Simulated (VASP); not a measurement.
# What PBE and r²SCAN cost for GaSn

The system is a periodic cell of composition GaSn. A run at the r²SCAN+SOC level (2 atoms, 10×10×10 k mesh) needed 12 min in VASP, with 1 MPI rank on an AMD EPYC (Zen 5).

Starting cell: 2 atoms, edges of 4.052 Å, angles of 119.6°, 119.6° and 90.7°, 23.66 Å³ per atom. Relaxation of cell and atoms, run with VASP 6.6.1. Settings: plane waves to 500 eV with PAW (Ga_d, Sn_d); a 20×20×20 k mesh; no spin polarisation. PBE took 16 min with 1 MPI rank on an Intel Xeon. Result: relaxed volume 24.42 Å³/atom, no gap.

Another cell: 2 atoms, space group Fm-3m, edges of 3.956 Å, angles of 60°, 21.89 Å³ per atom. Single point with populations, run with VASP 6.6.1. Settings: plane waves to 550 eV with PAW (Ga_d, Sn_d); a 10×10×10 k mesh; noncollinear spin. r²SCAN+SOC took 12 min with 1 MPI rank on an AMD EPYC (Zen 5). Result: pressure 4.4 GPa.

The time of r²SCAN+SOC includes a first step with PBE, which took 1.7 min.

Each step of the r²SCAN+SOC run was launched with `mpirun -np 1 vasp_ncl > vasp.out`.

Each time is the wall time of a single run on a shared host, where other jobs can slow it. Results belong to these settings; their convergence is not shown here.
